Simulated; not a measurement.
# What HF and r²SCAN cost for CH3AlFGa

CH3AlFGa has 7 atoms, and is taken here as neutral and with spin multiplicity 1. A run at the r²SCAN-D4/def2-SVP level (93 basis functions) finished in 1.7 s, on 2 threads of an Arm Neoverse V1. Every run below took under ten seconds.

Neighbour distances: Ga–F 1.83 Å, Al–C 1.89 Å, Al–H 1.59 Å, C–H 1.12 Å. No bond of normal length joins CH3Al and GaF, which come within 2.86 Å. Single points, run with an electronic-structure code. Hardware for each run: 2 threads of an Arm Neoverse V1.

| Method | Basis | Energy (hartree) | Wall time | Notes |
| --- | --- | --- | --- | --- |
| r²SCAN-D4 | def2-SVP (93 functions) | −2306.44352 | 1.7 s | no search from other starts |
| HF | STO-3G (40 functions) | −2276.86243 | 0.66 s |  |

No ratio is drawn from the two times, since the runs differ in settings.

The r²SCAN-D4/def2-SVP run was launched with `dft run input.yaml --threads 2 --pin off --max-ram 4350MiB --events-out events.jsonl --progress --plain --runs-dir runs`.

Times are wall-clock times, each measured once on a host shared with other jobs, which makes it rough. The times of the program are those of a development build of December 2026. Unless noted, its times include a search for a lower state from other starts. The results hold for the settings shown, and need not be converged.
